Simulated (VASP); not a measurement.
# What PBE and r²SCAN cost for Ag

The system is a crystal of composition Ag. A relaxation of cell and atoms at the r²SCAN level (2 atoms, 8×8×8 k mesh) finished in 5.5 min in VASP, with 1 MPI rank on an AMD EPYC 9R45 (Zen 5).

Starting cell: 2 atoms, space group I4_1/amd, edges of 3.846 Å, angles of 97.4°, 97.4° and 137.8°, 17.82 Å³ per atom. Relaxations of cell and atoms, run with VASP 6.6.1. Settings: no spin polarisation.

| Method | Basis | k mesh | Relaxed volume (Å³/atom) | Gap (eV) | Wall time | Hardware |
| --- | --- | --- | --- | --- | --- | --- |
| PBE | PAW (Ag), 600 eV | 8×8×8 | 19.75 | none | 3.6 min | 1 MPI rank, Intel Xeon Platinum 8259CL (Cascade Lake) |
| PBEsol | PAW (Ag), 500 eV | 22×22×22 | 18.37 | none | 12 min | 1 MPI rank, Intel Xeon |
| r²SCAN | PAW (Ag), 600 eV | 8×8×8 | 19.09 | none | 5.5 min | 1 MPI rank, AMD EPYC 9R45 (Zen 5) |

No ratio to PBE is drawn for r²SCAN, since the runs differ in hardware and settings. The cell relaxes to 19.09 Å³ per atom with r²SCAN, against 19.75 with PBE. The time of r²SCAN includes a first step with PBE, which took 14 s.

Each step of the r²SCAN run was launched with `mpirun -np 1 vasp_std > vasp.out`.

Times are wall-clock times, each measured once on a host shared with other jobs, which makes it rough. The results hold for the settings shown, and need not be converged.
